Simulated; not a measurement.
C2H9GaOSe: results and run times by method

C2H9GaOSe (SMILES [CH3][Ga-]([CH3])([OH])[SeH2+]) has 14 atoms, and is taken here as neutral and with spin multiplicity 1. A run at the CCSD(T)/def2-SVP level (151 basis functions) needed 37 s, on 4 threads of an Arm Neoverse V2. Every run below took under a minute.

Neighbour distances include: Ga–Se 2.87 Å, Ga–O 1.82 Å, Ga–C 1.97 to 1.98 Å, Se–H 1.47 Å. Single points, computed with an electronic-structure code. Each one ran with 4 threads of an Arm Neoverse V2.

Method        Basis                       Energy (hartree)  Correlation energy (hartree)  HOMO–LUMO gap (eV)  Dipole (D)  Wall time  Notes
LDA           def2-TZVPP (315 functions)  −4475.58676       –                             4.69                –           2.1 s
BLYP-D4       def2-TZVPP (315 functions)  −4483.42736       –                             4.57                –           3.4 s
B97M-V        def2-TZVPP (315 functions)  −4482.54007       –                             5.14                –           15 s
r²SCAN-D4     def2-TZVPP (315 functions)  −4483.26330       –                             5.14                3.06        8.0 s      also forces
CAM-B3LYP-D4  def2-TZVPP (315 functions)  −4483.54858       –                             9.26                –           7.5 s
HSE06-D4      def2-TZVPP (315 functions)  −4482.65034       –                             6.06                –           6.5 s
PBE0-D4       def2-TZVPP (315 functions)  −4482.65748       –                             6.84                –           6.5 s
B2PLYP        def2-TZVPP (315 functions)  −4482.49640       –                             –                   –           11 s       21 frozen orbitals
MP2           def2-TZVPP (315 functions)  −4480.16923       −1.13595                      –                   –           7.5 s      21 frozen orbitals
RPA@PBE       def2-TZVPP (315 functions)  −4480.76130       −1.80864                      –                   –           12 s       21 frozen orbitals
CCSD(T)       def2-SVP (151 functions)    −4479.32301       −1.02233                      –                   –           37 s       21 frozen orbitals

With matching settings and hardware, B2PLYP/def2-TZVPP took about 5.0 times as long as LDA/def2-TZVPP, MP2/def2-TZVPP about 3.6 times and RPA@PBE/def2-TZVPP about 5.7 times. No ratio to LDA/def2-TZVPP is drawn for r²SCAN-D4/def2-TZVPP or CCSD(T)/def2-SVP, since the runs differ in settings.

The CCSD(T)/def2-SVP run was launched with:
    dft run in.yaml --threads 4 --pin off --events-out ev --progress --plain --max-ram 11315MiB

Times are wall-clock times, each measured once on a shared host, where other jobs can slow it. The program was a development build of December 2026, and later builds may differ in speed. Unless noted, its times include a search for a lower state from other starts. Results belong to these settings; their convergence is not shown here.
